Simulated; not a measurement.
# VSi95C96 at 4 levels of theory: results, times and hardware

The system is a supercell of composition VSi95C96 with a charge of −1 per cell. A run at the HSE06 level (192 atoms, 1×1×1 shifted k mesh) needed 99 s, on one NVIDIA GB200 GPU and 8 threads of an Arm Neoverse V2. Every run below took under five minutes.

Cell: 192 atoms, edges of 12.312, 15.994 and 10.076 Å, angles of 90°, 10.33 Å³ per atom. Single points with forces and populations, computed with an electronic-structure code. Settings: spin-polarised.
- PBE (plane waves to 420 eV with PAW; 1×1×1 shifted mesh; symmetry off; also analysis of states): 24 s on one NVIDIA H100 GPU and 4 threads of an AMD EPYC 7R13 (Zen 3); gap 0.50 eV, largest force 0.176 eV/Å, net moment 2.00 μB
- PBEsol (plane waves to 420 eV with PAW; 2×2×2 shifted mesh): 26 s on one NVIDIA H100 GPU and 4 threads of an AMD EPYC 7R13 (Zen 3); gap 0.39 eV, largest force 0.028 eV/Å, net moment 2.00 μB
- r²SCAN (plane waves to 500 eV with PAW; 1×1×1 shifted mesh; symmetry off; also analysis of states): 19 s on one NVIDIA H100 GPU and 11 threads of an AMD EPYC 7R13 (Zen 3); gap 1.07 eV, largest force 0.457 eV/Å, net moment 2.00 μB

No ratio to PBE is drawn for r²SCAN, since the runs differ in hardware and settings.

Cell: 192 atoms, edges of 12.312, 15.994 and 10.076 Å, angles of 90°, 10.33 Å³ per atom. Its atoms' positions may differ from those above. Single point with forces, populations and analysis of states, run with an electronic-structure code. Settings: plane waves to 420 eV with PAW; a 1×1×1 shifted k mesh; no spin polarisation; symmetry off. HSE06 took 99 s on one NVIDIA GB200 GPU and 8 threads of an Arm Neoverse V2. Result: gap 1.20 eV, largest force 0.887 eV/Å.

The forces show that the atoms are well away from equilibrium.

The HSE06 run was launched with `dft run in.yaml --threads 8 --pin off --max-ram 118750MiB --runs-dir r --events-out ev --progress --plain --backend cuda --devices 0, --max-vram 170GiB`.

Times are wall-clock times, each measured once on a host shared with other jobs, which makes it rough. Other jobs may have used the GPU too. The times of the program are those of a development build of December 2026. With spin, its times can include a search for a lower state. Gaps lie between the cell's highest filled and lowest empty level on the k mesh. The results hold for the settings shown, and need not be converged.
